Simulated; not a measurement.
# What HF and r²SCAN cost for CH3AlMgO

CH3AlMgO has 7 atoms, and is taken here as neutral and with spin multiplicity 1. A run at the r²SCAN-D4/def2-SVP level (79 basis functions) took 2.7 s, on 1 thread of an Arm Neoverse V1.

Neighbour distances include: Mg–Al 3.02 Å, Al–O 1.62 Å, Mg–O 2.06 Å, Mg–C 2.07 Å. Single points, computed with an electronic-structure code. Each one ran with 1 thread of an Arm Neoverse V1.

| Method | Basis | Energy (hartree) | Wall time | Notes |
| --- | --- | --- | --- | --- |
| r²SCAN-D4 | def2-SVP (79 functions) | −557.26342 | 2.7 s | no search from other starts |
| HF | STO-3G (31 functions) | −549.07928 | 0.16 s |  |

No cost ratio is given, since the runs differ in settings.

The r²SCAN-D4/def2-SVP run was launched with `dft run input.yaml --threads 1 --pin off --max-ram 2610MiB --events-out events.jsonl --progress --plain --runs-dir runs`.

Times are wall-clock times, each measured once on a host shared with other jobs, which makes it rough. The times of the program are those of a development build of December 2026. Unless noted, its times include a search for a lower state from other starts. The results hold for the settings shown, and need not be converged.
